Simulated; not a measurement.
# C2H9BOSi at 8 levels of theory: results, times and hardware

C2H9BOSi (SMILES BOC(C)[SiH3]) has 14 atoms, and is taken here as neutral and with spin multiplicity 1. A run at the CCSD(T)/def2-TZVPP level (292 basis functions) finished in 3.6 min, on 4 threads of an Arm Neoverse V2. Every run below took under five minutes.

Neighbour distances include: Si–C 1.90 Å, C–O 1.43 Å, B–O 1.34 Å, C–C 1.51 Å. Single points, computed with an electronic-structure code. Hardware for each run: 4 threads of an Arm Neoverse V2.

| Method | Basis | Energy (hartree) | Correlation energy (hartree) | HOMO–LUMO gap (eV) | Dipole (D) | Wall time | Notes |
| --- | --- | --- | --- | --- | --- | --- | --- |
| PBE-D4 | def2-TZVPP (292 functions) | −470.89765 | – | 5.54 | 1.63 | 2.7 s | also forces |
| r²SCAN-D4 | def2-TZVPP (292 functions) | −471.15320 | – | 6.16 | 1.61 | 4.6 s | also forces |
| PBE0-D4 | def2-TZVPP (292 functions) | −470.95098 | – | 7.80 | – | 2.9 s |  |
| ωB97M-V | def2-TZVPP (292 functions) | −471.17247 | – | 11.90 | 1.60 | 11 s | also forces |
| ωB97X-V | def2-TZVPP (292 functions) | −471.19067 | – | 12.30 | – | 8.0 s |  |
| B2PLYP | def2-TZVPP (292 functions) | −471.01133 | – | – | – | 5.5 s | 9 frozen orbitals |
| MP2 | def2-QZVPP (568 functions) | −470.44906 | −0.87354 | – | – | 26 s | 9 frozen orbitals |
| CCSD(T) | def2-TZVPP (292 functions) | −470.46490 | −0.90730 | – | – | 3.6 min | 9 frozen orbitals |

At the same numerical settings on the same kind of machine, r²SCAN-D4/def2-TZVPP took about 1.7 times as long as PBE-D4/def2-TZVPP, and ωB97M-V/def2-TZVPP about 4.1 times. No ratio to PBE-D4/def2-TZVPP is drawn for the other higher levels, since the runs differ in settings.

The CCSD(T)/def2-TZVPP run was launched with `dft run in.yaml --threads 4 --pin off --events-out ev --progress --plain --max-ram 10444MiB`.

Each time is the wall time of a single run on a shared host, where other jobs can slow it. The program was a development build of December 2026, and later builds may differ in speed. Unless noted, its times include a search for a lower state from other starts. Results belong to these settings; their convergence is not shown here.
